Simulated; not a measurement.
# The cost of calculations on CH2Al2F

CH2Al2F has 6 atoms, and is taken here with a charge of +1 and with spin multiplicity 3, which need not be its ground state. A run at the CCSD(T)/def2-TZVP level (148 basis functions) took 69 s, on 1 thread of an AMD EPYC 7R43 (Zen 3). Every run below took under five minutes.

Neighbour distances: Al–Al 2.82 Å, Al–F 1.88 Å, Al–C 2.00 Å, C–H 1.10 Å. Single point, computed with an electronic-structure code. Settings: def2-TZVP (148 functions); unrestricted. CCSD(T) (12 frozen orbitals) took 69 s on 1 thread of an AMD EPYC 7R43 (Zen 3). Result: energy −622.72166 hartree, correlation energy −0.53760 hartree.

Another geometry was used too. Neighbour distances: Al–Al 2.80 Å, Al–F 1.82 Å, Al–C 2.03 Å, C–H 1.10 to 1.11 Å. Single point, computed with an electronic-structure code. Settings: def2-SVP (74 functions); unrestricted; no search from other starts. r²SCAN-D4 took 4.5 s on 1 thread of an AMD EPYC 7R43 (Zen 3). Result: energy −623.38866 hartree.

The CCSD(T)/def2-TZVP run was launched with `dft run input.yaml --threads 1 --pin off --max-ram 2610MiB --events-out events.jsonl --progress --plain --runs-dir runs`.

Times are wall-clock times, each measured once on a host shared with other jobs, which makes it rough. The times of the program are those of a development build of December 2026. Unless noted, its times include a search for a lower state from other starts. Results belong to these settings; their convergence is not shown here.
